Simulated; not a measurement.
# What PBE and CCSDT(Q) cost for GaHOCl

GaHOCl has 4 atoms, and is taken here as neutral and with spin multiplicity 2. A run at the CCSDT(Q)/cc-pVDZ level (64 basis functions) needed 14 s, on one NVIDIA H100 GPU and 2 threads of an AMD EPYC 7R13 (Zen 3). Every run below took under a minute.

Neighbour distances: Ga–Cl 2.18 Å, Ga–O 1.79 Å, O–H 0.97 Å. Single points, computed with an electronic-structure code. Settings: def2-SVP (69 functions); unrestricted. Each one ran with 1 thread of an Arm Neoverse N1.

| Method | Energy (hartree) | Correlation energy (hartree) | Wall time | Notes |
| --- | --- | --- | --- | --- |
| BLYP | −2460.53142 | – | 3.9 s |  |
| PBE | −2459.91918 | – | 3.6 s |  |
| r²SCAN | −2460.40804 | – | 9.9 s |  |
| HF | −2457.80412 | – | 2.2 s |  |
| B3LYP | −2460.53894 | – | 5.1 s |  |
| PBE0-D4 | −2459.99653 | – | 4.8 s |  |
| ωB97M-V | −2460.33147 | – | 24 s |  |
| B2PLYP | −2459.89776 | – | 7.5 s | 15 frozen orbitals |
| MP2 | −2458.31513 | −0.51102 | 1.9 s | 15 frozen orbitals |
| RPA@PBE | −2458.52435 | −0.76879 | 5.4 s | 15 frozen orbitals |
| CCSD(T) | −2458.33522 | −0.53110 | 14 s | 15 frozen orbitals |

No ratio to PBE is drawn for the higher levels, because of different settings or searches for a lower state. MP2 gives 96 % of the correlation energy of CCSD(T).

Another geometry was used too. Neighbour distances: Ga–Cl 2.28 Å, Ga–O 1.97 Å, O–H 0.97 Å. Single points, run with an electronic-structure code. Settings: cc-pVDZ (64 functions); unrestricted.

| Method | Energy (hartree) | Correlation energy (hartree) | Wall time | Hardware | Notes |
| --- | --- | --- | --- | --- | --- |
| PBE | −2460.30050 | – | 3.2 s | 1 thread, AMD EPYC 7R13 (Zen 3) |  |
| CCSDT(Q) | −2458.56898 | −0.40192 | 14 s | 1 × NVIDIA H100 + 2 threads, AMD EPYC 7R13 (Zen 3) | 20 frozen orbitals |

No ratio is drawn from the two times, since the runs differ in hardware. The T1 diagnostic reaches 0.081, so coupled cluster is less dependable here than usual.

The CCSDT(Q)/cc-pVDZ run was launched with `dft run in.yaml --threads 2 --pin off --events-out ev --progress --plain --max-ram 16896MiB --backend cuda --devices 0, --max-vram 18GiB`.

Times are wall-clock times, each measured once on a host shared with other jobs, which makes it rough. Other jobs may have used the GPU too. The times of the program are those of a development build of December 2026. Unless noted, its times include a search for a lower state from other starts. The results hold for the settings shown, and need not be converged.
